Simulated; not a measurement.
# How long does CCSD(T) take for CH7AlO4?

CH7AlO4 (SMILES C[OH+][Al-]([OH])([OH])[OH]) has 13 atoms, and is taken here as neutral and with spin multiplicity 1. A run at the CCSD(T)/def2-TZVPP level (295 basis functions) needed 6.9 min, on 4 threads of an Arm Neoverse V2. Every run below took under ten minutes.

Neighbour distances: Al–O 1.71 to 1.95 Å, C–O 1.43 Å, O–H 0.95 to 0.97 Å, C–H 1.09 Å. Single points, run with an electronic-structure code. Each one ran with 4 threads of an Arm Neoverse V2.

| Method | Basis | Energy (hartree) | Correlation energy (hartree) | HOMO–LUMO gap (eV) | Dipole (D) | Wall time | Notes |
| --- | --- | --- | --- | --- | --- | --- | --- |
| BLYP-D4 | def2-TZVPP (295 functions) | −585.95642 | – | 5.48 | – | 2.4 s |  |
| revPBE-D4 | def2-TZVPP (295 functions) | −585.85480 | – | 5.62 | – | 2.5 s |  |
| B97M-V | def2-TZVPP (295 functions) | −585.85465 | – | 6.22 | – | 10 s |  |
| r²SCAN-D4 | def2-TZVPP (295 functions) | −585.81546 | – | 6.54 | 2.97 | 5.5 s | also forces |
| HSE06-D4 | def2-TZVPP (295 functions) | −585.50421 | – | 7.41 | – | 3.7 s |  |
| PBE0-D4 | def2-TZVPP (295 functions) | −585.52692 | – | 8.20 | – | 3.5 s |  |
| ωB97X-V | def2-TZVPP (295 functions) | −585.85396 | – | 12.67 | – | 9.0 s |  |
| B2PLYP | def2-TZVPP (295 functions) | −585.66895 | – | – | – | 7.0 s | 10 frozen orbitals |
| MP2 | def2-QZVPP (565 functions) | −585.04222 | −1.33355 | – | – | 29 s | 10 frozen orbitals |
| RPA@PBE | def2-TZVPP (295 functions) | −585.53128 | −1.91537 | – | – | 7.5 s | 10 frozen orbitals |
| CCSD(T) | def2-TZVPP (295 functions) | −584.98664 | −1.30284 | – | – | 6.9 min | 10 frozen orbitals |

At the same numerical settings on the same kind of machine, B2PLYP/def2-TZVPP took about 2.9 times as long as BLYP-D4/def2-TZVPP, RPA@PBE/def2-TZVPP about 3.1 times and CCSD(T)/def2-TZVPP about 170 times. No ratio to BLYP-D4/def2-TZVPP is drawn for r²SCAN-D4/def2-TZVPP or MP2/def2-QZVPP, since the runs differ in settings.

The CCSD(T)/def2-TZVPP run was launched with `dft run in.yaml --threads 4 --pin off --events-out ev --progress --plain --max-ram 11315MiB`.

Times are wall-clock times, each measured once on a host shared with other jobs, which makes it rough. The times of the program are those of a development build of December 2026. Unless noted, its times include a search for a lower state from other starts. The results hold for the settings shown, and need not be converged.
